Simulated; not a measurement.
# Sn3 at 9 levels of theory: results, times and hardware

Sn3 has 3 atoms, and is taken here as neutral and with spin multiplicity 5, which need not be its ground state. A run at the RPA@PBE/def2-TZVP level (150 basis functions) took 6.5 s, on 4 threads of an Arm Neoverse V1, building on an earlier run. Every run below took under a minute.

Neighbour distances: Sn–Sn 2.92 to 3.23 Å. Single points, computed with an electronic-structure code. Settings: def2-TZVP (150 functions); unrestricted; no search from other starts; core potential; started from an earlier run. Hardware for each run: 4 threads of an Arm Neoverse V1.

| Method | Energy (hartree) | Correlation energy (hartree) | Wall time | Notes |
| --- | --- | --- | --- | --- |
| PBE-D4 | −642.91211 | – | 2.6 s |  |
| revPBE-D4 | −643.06272 | – | 2.7 s |  |
| r²SCAN-D4 | −643.14684 | – | 7.0 s |  |
| HF | −640.07723 | – | 7.0 s |  |
| BHLYP-D4 | −642.69857 | – | 11 s |  |
| PBE0-D4 | −642.92679 | – | 9.5 s |  |
| ωB97X-V | −642.80471 | – | 31 s |  |
| MP2 | −640.94382 | −0.86659 | 8.0 s | 12 frozen orbitals |
| RPA@PBE | −641.22731 | −1.19881 | 6.5 s | 12 frozen orbitals |

No ratio to PBE-D4 is drawn for the higher levels, because of a start from an earlier run. ⟨S²⟩ of the unrestricted determinant reaches 6.29, against 6.00 for a pure spin state.

The RPA@PBE run was launched with `dft run in.yaml --threads 4 --pin off --events-out ev --progress --plain --max-ram 3916MiB`.

Times are wall-clock times, each measured once on a shared host, where other jobs can slow it. The program was a development build of December 2026, and later builds may differ in speed. The results hold for the settings shown, and need not be converged.
